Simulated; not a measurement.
BSi2H2F: results and run times by method

BSi2H2F has 6 atoms, and is taken here as neutral and with spin multiplicity 1. A run at the r²SCAN-D4/def2-SVP level (74 basis functions) needed 1.3 s, on 1 thread of an Intel Xeon Platinum 8488C (Sapphire Rapids). Every run below took under ten seconds.

Neighbour distances: Si–F 1.65 Å, B–Si 1.77 to 1.82 Å, Si–H 1.47 Å. Single points, run with an electronic-structure code. Each one ran with 1 thread of an Intel Xeon Platinum 8488C (Sapphire Rapids).

Method     Basis                    Energy (hartree)  HOMO–LUMO gap (eV)  Wall time  Notes
r²SCAN-D4  def2-SVP (74 functions)  −704.37959        1.77                1.3 s      no search from other starts
HF         STO-3G (30 functions)    −694.50537        –                   0.18 s

No ratio is drawn from the two times, since the runs differ in settings.

The r²SCAN-D4/def2-SVP run was launched with:
    dft run input.yaml --threads 1 --pin off --max-ram 2610MiB --events-out events.jsonl --progress --plain --runs-dir runs

Each time is the wall time of a single run on a shared host, where other jobs can slow it. The program was a development build of December 2026, and later builds may differ in speed. Unless noted, its times include a search for a lower state from other starts. Results belong to these settings; their convergence is not shown here.
